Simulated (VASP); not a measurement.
# Timings for MgTb: PBE and r²SCAN

The system is a crystal of composition MgTb. A run at the r²SCAN level (2 atoms, 4×4×4 k mesh) took 2.7 min in VASP, with 1 MPI rank on an AMD EPYC 7R13 (Zen 3). Every run below took under five minutes.

Cell: 2 atoms, space group Pm-3m, edges of 3.780 Å, angles of 90°, 27.01 Å³ per atom. Single points, computed with VASP 6.6.1. Each run used 1 MPI rank on an AMD EPYC 7R13 (Zen 3).

| Method | Basis | k mesh | Gap (eV) | Pressure (GPa) | Net moment (μB) | Wall time | Notes |
| --- | --- | --- | --- | --- | --- | --- | --- |
| PBE | PAW (Mg, Tb), 600 eV | 6×6×6 | none | 2.2 | 6.27 | 1.9 min | spin-polarised; also populations |
| r²SCAN | PAW (Mg, Tb), 800 eV | 4×4×4 | none | 1.8 | – | 2.7 min | no spin polarisation; also fields on a grid |

No cost ratio is given, since the runs differ in settings. The time of r²SCAN includes a first step with PBE, which took 22 s. A busy host probably lengthened the run of PBE.

Each step of the r²SCAN run was launched with `mpirun -np 1 vasp_std > vasp.out`.

Each time is the wall time of a single run on a host shared with other jobs, which makes it rough. Some runs may not have reached the lowest state. The results hold for the settings shown, and need not be converged.
